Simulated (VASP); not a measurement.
# What PBE and r²SCAN cost for SnO3F2

The system is a periodic cell of composition SnO3F2. A run at the r²SCAN level (6 atoms, 1×1×1 k mesh) needed 57 s in VASP, with 1 MPI rank on an AMD EPYC 7R13 (Zen 3).

Cell: 6 atoms, space group P1, edges of 6.071, 5.689 and 6.106 Å, angles of 59.8°, 58.3° and 61.2°, 24.68 Å³ per atom. Single points with forces and stress, computed with VASP 6.6.1. Settings: a 1×1×1 k mesh; no spin polarisation.
- PBE (plane waves to 600 eV with PAW (F, O, Sn_d)): 9.6 s with 1 MPI rank on an AMD EPYC 9R45 (Zen 5); pressure 10.2 GPa, largest force 8.258 eV/Å
- r²SCAN (plane waves to 660 eV with PAW (F, O, Sn_d)): 57 s with 1 MPI rank on an AMD EPYC 7R13 (Zen 3); pressure 7.5 GPa, largest force 8.208 eV/Å

No cost ratio is given, since the runs differ in hardware and settings. The forces show that the atoms are well away from equilibrium. The time of r²SCAN includes a first step with PBE, which took 14 s.

Each step of the r²SCAN run was launched with `mpirun -np 1 vasp_gam > vasp.out`.

Each time is the wall time of a single run on a host shared with other jobs, which makes it rough. The 1×1×1 mesh is coarse, and a denser one would cost more. The results hold for the settings shown, and need not be converged.
